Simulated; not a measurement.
# CH4AlFO2: results and run times by method

CH4AlFO2 (SMILES [OH][AlH][O]CF) has 9 atoms, and is taken here as neutral and with spin multiplicity 1. A run at the CCSD(T)/def2-TZVPP level (222 basis functions) needed 2.2 min, on 2 threads of an Arm Neoverse V2. Every run below took under five minutes.

Neighbour distances include: Al–O 1.69 to 1.70 Å, C–F 1.39 Å, C–O 1.35 Å, Al–H 1.56 Å. Single points, run with an electronic-structure code. Each run used 2 threads of an Arm Neoverse V2.

| Method | Basis | Energy (hartree) | Correlation energy (hartree) | HOMO–LUMO gap (eV) | Dipole (D) | Wall time | Notes |
| --- | --- | --- | --- | --- | --- | --- | --- |
| BLYP-D4 | def2-TZVPP (222 functions) | −533.44318 | – | 5.93 | – | 2.5 s |  |
| revPBE-D4 | def2-TZVPP (222 functions) | −533.33572 | – | 5.94 | – | 2.4 s |  |
| B97M-V | def2-TZVPP (222 functions) | −533.33506 | – | 6.48 | – | 12 s |  |
| r²SCAN-D4 | def2-TZVPP (222 functions) | −533.31229 | – | 6.66 | 1.54 | 5.5 s | also forces |
| CAM-B3LYP-D4 | def2-TZVPP (222 functions) | −533.40119 | – | 10.65 | – | 3.8 s |  |
| HSE06-D4 | def2-TZVPP (222 functions) | −533.03937 | – | 7.50 | – | 3.5 s |  |
| PBE0-D4 | def2-TZVPP (222 functions) | −533.05873 | – | 8.27 | – | 3.3 s |  |
| B2PLYP | def2-TZVPP (222 functions) | −533.17895 | – | – | – | 6.0 s | 9 frozen orbitals |
| MP2 | def2-QZVPP (418 functions) | −532.60098 | −1.05139 | – | – | 20 s | 9 frozen orbitals |
| RPA@PBE | def2-TZVPP (222 functions) | −532.97824 | −1.51315 | – | – | 6.0 s | 9 frozen orbitals |
| CCSD(T) | def2-TZVPP (222 functions) | −532.55240 | −1.02387 | – | – | 2.2 min | 9 frozen orbitals |

On like hardware and at like settings, B2PLYP/def2-TZVPP took about 2.4 times as long as BLYP-D4/def2-TZVPP, RPA@PBE/def2-TZVPP about 2.4 times and CCSD(T)/def2-TZVPP about 54 times. No ratio to BLYP-D4/def2-TZVPP is drawn for r²SCAN-D4/def2-TZVPP or MP2/def2-QZVPP, since the runs differ in settings.

The CCSD(T)/def2-TZVPP run was launched with `dft run in.yaml --threads 2 --pin off --events-out ev --progress --plain --max-ram 4352MiB`.

Times are wall-clock times, each measured once on a host shared with other jobs, which makes it rough. The program was a development build of December 2026, and later builds may differ in speed. Unless noted, its times include a search for a lower state from other starts. The results hold for the settings shown, and need not be converged.
